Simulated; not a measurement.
# MgNSeS: results and run times by method

MgNSeS has 4 atoms, and is taken here with a charge of +1 and with spin multiplicity 1. A run at the CCSD(T)/def2-TZVPP level (153 basis functions) took 4.3 min, on 1 thread of an AMD EPYC (Zen 3).

Neighbour distances include: Se–S 2.20 Å, Mg–Se 2.75 Å, N–Se 1.66 Å, Mg–S 2.42 Å. Single points, computed with an electronic-structure code. Each one ran with 1 thread of an AMD EPYC (Zen 3).
- PBE0 (def2-TZVPD, 175 functions; also forces): 27 s; energy −3053.75242 hartree, HOMO–LUMO gap 3.80 eV
- CCSD(T) (def2-TZVPP, 153 functions; 16 frozen orbitals): 4.3 min; energy −3052.07787 hartree, correlation energy −0.88371 hartree

No ratio is drawn from the two times, since the runs differ in settings.

Another geometry was used too. Neighbour distances include: Se–S 2.14 Å, Mg–Se 2.79 Å, N–Se 1.61 Å, Mg–S 2.45 Å. Single point, computed with an electronic-structure code. Settings: def2-SVP (82 functions); no search from other starts. r²SCAN-D4 took 5.7 s on 1 thread of an AMD EPYC (Zen 3). Result: energy −3053.67832 hartree.

The CCSD(T)/def2-TZVPP run was launched with `dft run input.yaml --threads 1 --pin off --max-ram 2610MiB --events-out events.jsonl --progress --plain --runs-dir runs`.

Times are wall-clock times, each measured once on a shared host, where other jobs can slow it. The times of the program are those of a development build of December 2026. Unless noted, its times include a search for a lower state from other starts. The results hold for the settings shown, and need not be converged.
